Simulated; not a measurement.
# How long does CCSD(T) take for C2H3ClSi?

C2H3ClSi has 7 atoms, and is taken here as neutral and with spin multiplicity 1. A run at the CCSD(T)/def2-TZVPP level (188 basis functions) took 37 s, on 2 threads of an AMD EPYC 7B13 (Zen 3). Every run below took under a minute.

Neighbour distances: C–Cl 1.72 Å, Si–C 1.69 to 1.70 Å, C–H 1.08 Å. Single points, run with an electronic-structure code. Settings: def2-TZVPP (188 functions). Each one ran with 2 threads of an AMD EPYC 7B13 (Zen 3).

| Method | Energy (hartree) | Correlation energy (hartree) | HOMO–LUMO gap (eV) | Wall time | Notes |
| --- | --- | --- | --- | --- | --- |
| PBE-D4 | −827.20041 | – | – | 1.9 s |  |
| r²SCAN-D4 | −827.52509 | – | – | 3.4 s |  |
| B3LYP-D4 | −827.67627 | – | – | 2.3 s |  |
| PBE0-D4 | −827.26270 | – | 4.76 | 2.6 s |  |
| ωB97M-V | −827.54892 | – | – | 6.5 s |  |
| CCSD(T) | −826.51743 | −0.70229 | – | 37 s | 12 frozen orbitals |

At the same numerical settings on the same kind of machine, r²SCAN-D4 took about 1.8 times as long as PBE-D4, ωB97M-V about 3.5 times and CCSD(T) about 20 times.

The CCSD(T) run was launched with `dft run in.yaml --threads 2 --pin off --events-out ev --progress --plain --max-ram 4352MiB`.

Each time is the wall time of a single run on a shared host, where other jobs can slow it. The program was a development build of December 2026, and later builds may differ in speed. Unless noted, its times include a search for a lower state from other starts. The results hold for the settings shown, and need not be converged.
